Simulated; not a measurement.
# Si3H6F2: results and run times by method

Si3H6F2 has 11 atoms, and is taken here as neutral and with spin multiplicity 1. A run at the r²SCAN-D4/def2-SVP level (112 basis functions) finished in 2.8 s, on 2 threads of an AMD EPYC 7R43 (Zen 3). Every run below took under ten seconds.

Neighbour distances: Si–Si 2.29 Å, Si–F 1.61 to 1.64 Å, Si–H 1.45 to 1.51 Å. No bond of normal length joins Si2H3F and SiH3F, which come within 2.87 Å. Single points, computed with an electronic-structure code. Each one ran with 2 threads of an AMD EPYC 7R43 (Zen 3).

| Method | Basis | Energy (hartree) | HOMO–LUMO gap (eV) | Wall time | Notes |
| --- | --- | --- | --- | --- | --- |
| r²SCAN-D4 | def2-SVP (112 functions) | −1071.16098 | 1.56 | 2.8 s | no search from other starts |
| HF | STO-3G (43 functions) | −1056.29666 | – | 0.26 s |  |

No cost ratio is given, since the runs differ in settings.

The r²SCAN-D4/def2-SVP run was launched with `dft run input.yaml --threads 2 --pin off --max-ram 4350MiB --events-out events.jsonl --progress --plain --runs-dir runs`.

Times are wall-clock times, each measured once on a shared host, where other jobs can slow it. The program was a development build of December 2026, and later builds may differ in speed. Unless noted, its times include a search for a lower state from other starts. The results hold for the settings shown, and need not be converged.
